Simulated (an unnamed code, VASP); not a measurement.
# Timings for LuF: r²SCAN

The system is a crystal of composition LuF. A run at the r²SCAN level (2 atoms, 10×10×10 k mesh) needed 13 s in the unnamed code, on 1 thread of an Intel Xeon Platinum 8488C (Sapphire Rapids), building on an earlier run.

Starting cell: 2 atoms, space group Pm-3m, edges of 3.455 Å, angles of 90°, 20.62 Å³ per atom. Relaxation of cell and atoms, run with VASP 6.6.1. Settings: plane waves to 600 eV with PAW (F, Lu); a 6×6×6 k mesh; no spin polarisation; PBE. Result: relaxed volume 18.55 Å³/atom, no gap.

Another cell: 2 atoms, space group Pm-3m, edges of 3.225 Å, angles of 90°, 16.77 Å³ per atom. Single point with forces, stress, bands on a path, DOS, Bader charges, populations and fields on a grid, run with the unnamed code. Settings: plane waves to 500 eV with PAW; a 10×10×10 k mesh; no spin polarisation; started from an earlier run. r²SCAN took 13 s on 1 thread of an Intel Xeon Platinum 8488C (Sapphire Rapids). Result: no gap, pressure 0.1 GPa.

The r²SCAN run was launched with `dft run input.yaml --threads 1 --pin off --max-ram 2560MiB --backend cpu --events-out ev --progress --plain --runs-dir out`.

Times are wall-clock times, each measured once on a host shared with other jobs, which makes it rough. The times of the unnamed code are those of a development build of December 2026. The results hold for the settings shown, and need not be converged.
